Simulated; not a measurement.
Timings for AlSnH4OCl: PBE0, CCSD(T) and more

AlSnH4OCl has 8 atoms, and is taken here with a charge of +1 and with spin multiplicity 2. A run at the CCSD(T)/def2-SVP level (96 basis functions) took 21 s, on 2 threads of an Intel Xeon Platinum 8259CL (Cascade Lake). Every run below took under a minute.

Neighbour distances include: Sn–Cl 2.99 Å, Al–Sn 2.84 Å, Al–Cl 2.19 Å, Al–O 1.94 Å. Single points, run with an electronic-structure code. Settings: unrestricted; core potential. Each run used 2 threads of an Intel Xeon Platinum 8259CL (Cascade Lake).

Method   Basis                       Energy (hartree)  Correlation energy (hartree)  Wall time  Notes
PBE0     def2-TZVPD (221 functions)  −994.09576        –                             16 s       also forces
MP2      def2-TZVPP (221 functions)  −992.67942        −0.80531                      12 s       15 frozen orbitals
CCSD(T)  def2-SVP (96 functions)     −992.05740        −0.52775                      21 s       15 frozen orbitals

No ratio to PBE0/def2-TZVPD is drawn for MP2/def2-TZVPP or CCSD(T)/def2-SVP, since the runs differ in settings.

The CCSD(T)/def2-SVP run was launched with:
    dft run input.yaml --threads 2 --pin off --max-ram 4350MiB --events-out events.jsonl --progress --plain --runs-dir runs

Times are wall-clock times, each measured once on a shared host, where other jobs can slow it. The times of the program are those of a development build of December 2026. Unless noted, its times include a search for a lower state from other starts. The results hold for the settings shown, and need not be converged.
